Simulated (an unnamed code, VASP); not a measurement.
# Timings for SiS2: PBE, HSE06 and more

The system is a crystal of composition SiS2. A run at the HSE06 level (3 atoms, 6×6×6 k mesh) finished in 26 min in VASP, with 1 MPI rank on an Intel Xeon Platinum 8375C (Ice Lake).

Cell: 3 atoms, space group Fm-3m, edges of 4.168 Å, angles of 60°, 17.06 Å³ per atom. Single points, run with VASP 6.6.1. Settings: a 6×6×6 k mesh; no spin polarisation.

| Method | Basis | Gap (eV) | Pressure (GPa) | Wall time | Hardware | Notes |
| --- | --- | --- | --- | --- | --- | --- |
| PBE | PAW (S, Si), 500 eV | none | 0.5 | 2.1 min | 1 MPI rank, Intel Xeon Platinum 8259CL (Cascade Lake) | symmetry off; also fields on a grid |
| r²SCAN | PAW (S, Si), 550 eV | none | −0.1 | 28 s | 1 MPI rank, AMD EPYC 9R45 (Zen 5) |  |
| HSE06 | PAW (S, Si), 400 eV | none | −2.4 | 26 min | 1 MPI rank, Intel Xeon Platinum 8375C (Ice Lake) | also fields on a grid |

No ratio to PBE is drawn for r²SCAN or HSE06, since the runs differ in hardware and settings. The times of r²SCAN and HSE06 include a first step with PBE, which took 5.5 s and 6.1 s.

The cell is the same as above. Single points with forces and stress, run with the unnamed code. Settings: no spin polarisation.

| Method | Basis | k mesh | Gap (eV) | Pressure (GPa) | Hardware | Notes |
| --- | --- | --- | --- | --- | --- | --- |
| PBE | PAW, 420 eV | 6×6×6 | none | 0.6 | 4 threads, Arm Neoverse N1 |  |
| r²SCAN | PAW, 500 eV | 8×8×8 | none | 0.6 | 2 threads, Intel Xeon 6975P-C (Granite Rapids) | also bands on a path |
| HSE06 | PAW, 420 eV | 6×6×6 | none | −2.0 | 2 threads, Intel Xeon 6975P-C (Granite Rapids) |  |

No ratio to PBE is drawn for r²SCAN or HSE06, since the runs differ in hardware or settings.

Starting cell: 3 atoms, space group Fm-3m, edges of 4.787 Å, angles of 60°, 25.86 Å³ per atom. Relaxation of cell and atoms, run with the unnamed code. Settings: plane waves to 500 eV with PAW; a 4×4×4 k mesh; no spin polarisation; r²SCAN. Result: relaxed volume 17.37 Å³/atom, no gap.

Each step of the HSE06 (VASP) run was launched with `mpirun -np 1 vasp_std > vasp.out`.

Times are wall-clock times, each measured once on a host shared with other jobs, which makes it rough. The unnamed code was a development build of December 2026. The results hold for the settings shown, and need not be converged.
